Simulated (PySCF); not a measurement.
# C2H6B2ClF at 4 levels of theory: results, times and hardware

C2H6B2ClF (SMILES CBCB(F)Cl) has 12 atoms, and is taken here as neutral and with spin multiplicity 1. An NMR calculation at the B3LYP/pcSseg-1 level (139 basis functions) finished in 10 s in PySCF, on 1 thread of an Arm Neoverse V2. Every run below took under a minute.

Neighbour distances include: B–Cl 1.76 Å, B–F 1.32 Å, B–C 1.55 to 1.57 Å, C–H 1.10 to 1.11 Å. NMR calculations, computed with PySCF 2.14.0 (with in-house routines). Settings: pcSseg-1 (139 functions); density fitting.
- LDA: 11 s on 1 thread of an Arm Neoverse V2; mean C shielding 144.4 ppm, mean H shielding 27.79 ppm, HOMO–LUMO gap 4.72 eV
- PBE: 14 s on 1 thread of an Arm Neoverse V2; mean C shielding 147.6 ppm, mean H shielding 28.32 ppm, HOMO–LUMO gap 4.92 eV
- B3LYP: 10 s on 1 thread of an Arm Neoverse V2; mean C shielding 149.5 ppm, mean H shielding 28.69 ppm, HOMO–LUMO gap 6.84 eV
- PBE0: 20 s on 1 thread of an Arm Neoverse N1; mean C shielding 154.2 ppm, mean H shielding 28.49 ppm, HOMO–LUMO gap 7.25 eV

On like hardware and at like settings, B3LYP took about 0.72 times as long as PBE. A ratio under one can come from fewer iterations or a quieter host. No ratio to PBE is drawn for PBE0, since the runs differ in hardware.

Times are wall-clock times, each measured once on a host shared with other jobs, which makes it rough. The results hold for the settings shown, and need not be converged.
